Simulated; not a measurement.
# ScPb31S32: results and run times by method

The system is a supercell of composition ScPb31S32. A run at the HSE06 level (64 atoms, 1×1×1 shifted k mesh) took 1.7 min, on one NVIDIA GB300 GPU and 8 threads of an Arm Neoverse V2. Every run below took under five minutes.

Cell: 64 atoms, edges of 11.800 Å, angles of 90°, 25.67 Å³ per atom. Single points with forces, populations and analysis of states, computed with an electronic-structure code. Settings: a 1×1×1 shifted k mesh; spin-polarised; symmetry off. Each one ran with one NVIDIA GB300 GPU and 8 threads of an Arm Neoverse V2.

| Method | Basis | Gap (eV) | Largest force (eV/Å) | Net moment (μB) | Wall time |
| --- | --- | --- | --- | --- | --- |
| r²SCAN | PAW, 500 eV | 0.05 | 0.034 | 0.86 | 15 s |
| HSE06 | PAW, 420 eV | – | 0.029 | – | 1.7 min |

No cost ratio is given, since the runs differ in settings. At one k point in this cell, the results of HSE06 may be off.

The HSE06 run was launched with `dft run in.yaml --threads 8 --pin off --max-ram 118750MiB --runs-dir r --events-out ev --progress --plain --backend cuda --devices 0,`.

Times are wall-clock times, each measured once on a host shared with other jobs, which makes it rough. Other jobs may have used the GPU too. The times of the program are those of a development build of December 2026. With spin, its times can include a search for a lower state. Gaps lie between the cell's highest filled and lowest empty level on the k mesh. Results belong to these settings; their convergence is not shown here.
